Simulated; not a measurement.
# C3H6O2 at 8 levels of theory: results, times and hardware

C3H6O2 (SMILES COC=CO) has 11 atoms, and is taken here as neutral and with spin multiplicity 1. A run at the CCSD(T)/def2-TZVPP level (239 basis functions) needed 1.9 min, on 4 threads of an Arm Neoverse V2. Every run below took under five minutes.

Neighbour distances: C–O 1.35 to 1.40 Å, C–C 1.33 Å, O–H 0.96 Å, C–H 1.08 to 1.10 Å. Single points, computed with an electronic-structure code. Hardware for each run: 4 threads of an Arm Neoverse V2.

| Method | Basis | Energy (hartree) | Correlation energy (hartree) | HOMO–LUMO gap (eV) | Dipole (D) | Wall time | Notes |
| --- | --- | --- | --- | --- | --- | --- | --- |
| PBE-D4 | def2-TZVPP (239 functions) | −268.12942 | – | 4.85 | 2.26 | 1.9 s | also forces |
| r²SCAN-D4 | def2-TZVPP (239 functions) | −268.29214 | – | 5.43 | 2.32 | 3.1 s | also forces |
| PBE0-D4 | def2-TZVPP (239 functions) | −268.13884 | – | 7.00 | – | 1.6 s |  |
| ωB97M-V | def2-TZVPP (239 functions) | −268.33376 | – | 10.71 | 2.37 | 7.5 s | also forces |
| ωB97X-V | def2-TZVPP (239 functions) | −268.35063 | – | 11.26 | – | 4.8 s |  |
| B2PLYP | def2-TZVPP (239 functions) | −268.23127 | – | – | – | 3.8 s | 5 frozen orbitals |
| MP2 | def2-QZVPP (465 functions) | −267.93425 | −1.04138 | – | – | 17 s | 5 frozen orbitals |
| CCSD(T) | def2-TZVPP (239 functions) | −267.92150 | −1.04125 | – | – | 1.9 min | 5 frozen orbitals |

At the same numerical settings on the same kind of machine, r²SCAN-D4/def2-TZVPP took about 1.7 times as long as PBE-D4/def2-TZVPP, and ωB97M-V/def2-TZVPP about 4.1 times. No ratio to PBE-D4/def2-TZVPP is drawn for the other higher levels, since the runs differ in settings.

The CCSD(T)/def2-TZVPP run was launched with `dft run in.yaml --threads 4 --pin off --events-out ev --progress --plain --max-ram 10444MiB`.

Times are wall-clock times, each measured once on a host shared with other jobs, which makes it rough. The program was a development build of December 2026, and later builds may differ in speed. Unless noted, its times include a search for a lower state from other starts. Results belong to these settings; their convergence is not shown here.
